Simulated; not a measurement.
What r²SCAN and CCSD(T) cost for C5H9AlO2

C5H9AlO2 (SMILES CCC1=C[O][AlH2-][O+]=C1) has 17 atoms, and is taken here as neutral and with spin multiplicity 1. A run at the CCSD(T)/def2-SVP level (161 basis functions) took 57 s, on 4 threads of an Arm Neoverse V1. Every run below took under a minute.

Neighbour distances include: Al–O 1.87 Å, C–O 1.27 Å, C–C 1.40 to 1.53 Å, Al–H 1.59 Å. Single points, run with an electronic-structure code. Hardware for each run: 4 threads of an Arm Neoverse V1.

Method   Basis                       Energy (hartree)  Correlation energy (hartree)  Wall time  Notes
MP2      def2-TZVPP (385 functions)  −587.80142        −1.36102                      14 s       12 frozen orbitals
CCSD(T)  def2-SVP (161 functions)    −587.16728        −1.20383                      57 s       12 frozen orbitals

No ratio is drawn from the two times, since the runs differ in settings.

Another geometry was used too. Neighbour distances include: Al–O 1.82 Å, C–O 1.27 Å, C–C 1.39 to 1.53 Å, Al–H 1.54 Å. Single point, computed with an electronic-structure code. Settings: def2-SVP (161 functions); no search from other starts. r²SCAN-D4 took 2.6 s on 4 threads of an Arm Neoverse V1. Result: energy −588.34239 hartree.

The CCSD(T)/def2-SVP run was launched with:
    dft run input.yaml --threads 4 --pin off --max-ram 7830MiB --events-out events.jsonl --progress --plain --runs-dir runs

Each time is the wall time of a single run on a host shared with other jobs, which makes it rough. The program was a development build of December 2026, and later builds may differ in speed. Unless noted, its times include a search for a lower state from other starts. Results belong to these settings; their convergence is not shown here.
